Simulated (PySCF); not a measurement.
# How long does PBE0 take for C8H8O4?

C8H8O4 (SMILES CC(=O)Oc1ccoc1C(C)=O) has 20 atoms, and is taken here as neutral and with spin multiplicity 1. A run at the PBE0/def2-SVP level (208 basis functions) finished in 19 s in PySCF, on 1 thread of an Arm Neoverse V1. Every run below took under a minute.

Neighbour distances: C–O 1.20 to 1.37 Å, C–C 1.37 to 1.51 Å, C–H 1.07 to 1.09 Å. NMR calculation, run with PySCF 2.14.0 (with in-house routines). Settings: 6-31G* (184 functions); density fitting. WP04 took 40 s on 1 thread of an Arm Neoverse V1. Result: mean C shielding 75.0 ppm, mean H shielding 29.22 ppm, HOMO–LUMO gap 4.48 eV.

The geometry is the same as above. Single point, run with PySCF 2.14.0 (with in-house routines). Settings: def2-SVP (208 functions); density fitting. PBE0 took 19 s on 1 thread of an Arm Neoverse V1. Result: energy −609.42272 hartree, HOMO–LUMO gap 5.56 eV, dipole 3.62 D.

Each time is the wall time of a single run on a host shared with other jobs, which makes it rough. Results belong to these settings; their convergence is not shown here.
